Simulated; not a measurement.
# What PBE0 and CCSD(T) cost for InBSiH6O

InBSiH6O has 10 atoms, and is taken here as neutral and with spin multiplicity 1. A run at the CCSD(T)/def2-SVP level (102 basis functions) finished in 6.9 s, on 2 threads of an Intel Xeon Platinum 8488C (Sapphire Rapids). Every run below took under ten seconds.

Neighbour distances include: In–O 2.25 Å, In–B 2.74 Å, Si–O 1.67 Å, B–O 1.53 Å. Single points, computed with an electronic-structure code. Settings: core potential. Each run used 2 threads of an Intel Xeon Platinum 8488C (Sapphire Rapids).
- PBE0 (def2-TZVPD, 230 functions; also forces): 6.9 s; energy −583.19361 hartree, HOMO–LUMO gap 5.54 eV, dipole 3.87 D
- MP2 (def2-TZVPP, 238 functions; 11 frozen orbitals): 5.1 s; energy −582.09072 hartree, correlation energy −0.77151 hartree
- CCSD(T) (def2-SVP, 102 functions; 11 frozen orbitals): 6.9 s; energy −581.62138 hartree, correlation energy −0.53392 hartree

No ratio to PBE0/def2-TZVPD is drawn for MP2/def2-TZVPP or CCSD(T)/def2-SVP, since the runs differ in settings.

The CCSD(T)/def2-SVP run was launched with `dft run input.yaml --threads 2 --pin off --max-ram 4350MiB --events-out events.jsonl --progress --plain --runs-dir runs`.

Each time is the wall time of a single run on a host shared with other jobs, which makes it rough. The times of the program are those of a development build of December 2026. Unless noted, its times include a search for a lower state from other starts. Results belong to these settings; their convergence is not shown here.
